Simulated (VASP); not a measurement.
# Timings for NbAlP2SO12: PBE and r²SCAN

The system is a periodic cell of composition NbAlP2SO12. A run at the r²SCAN level (34 atoms, 3×3×3 k mesh) needed 8.7 min in VASP, on one NVIDIA H100 GPU and 1 MPI rank on an Intel Xeon Platinum 8481C (Sapphire Rapids).

Cell: 34 atoms, space group Cc, edges of 8.608, 8.608 and 8.875 Å, angles of 119°, 119° and 59.7°, 13.85 Å³ per atom. Single points with forces, stress and field gradients, computed with VASP 6.6.1. Settings: plane waves to 520 eV with PAW (Al, Nb_sv, O, P, S); a 3×3×3 k mesh; no spin polarisation.

| Method | Gap (eV) | Pressure (GPa) | Largest force (eV/Å) | Wall time | Hardware |
| --- | --- | --- | --- | --- | --- |
| PBE | 2.69 | −1.9 | 0.640 | 22 min | 1 MPI rank, AMD EPYC (Zen 5) |
| r²SCAN | 3.00 | −7.0 | 0.712 | 8.7 min | 1 × NVIDIA H100 + 1 MPI rank, Intel Xeon Platinum 8481C (Sapphire Rapids) |

No cost ratio is given, since the runs differ in hardware and settings. The gap is 0.31 eV wider with r²SCAN than with PBE. The forces show that the atoms are well away from equilibrium. The time of r²SCAN includes a first step with PBE, which took 4.0 min.

Each step of the r²SCAN run was launched with `mpirun -np 1 vasp_std > vasp.out`.

Each time is the wall time of a single run on a host shared with other jobs, which makes it rough. Other jobs may have used the GPU too. Gaps are read on the k mesh, which can miss the band edges. Results belong to these settings; their convergence is not shown here.
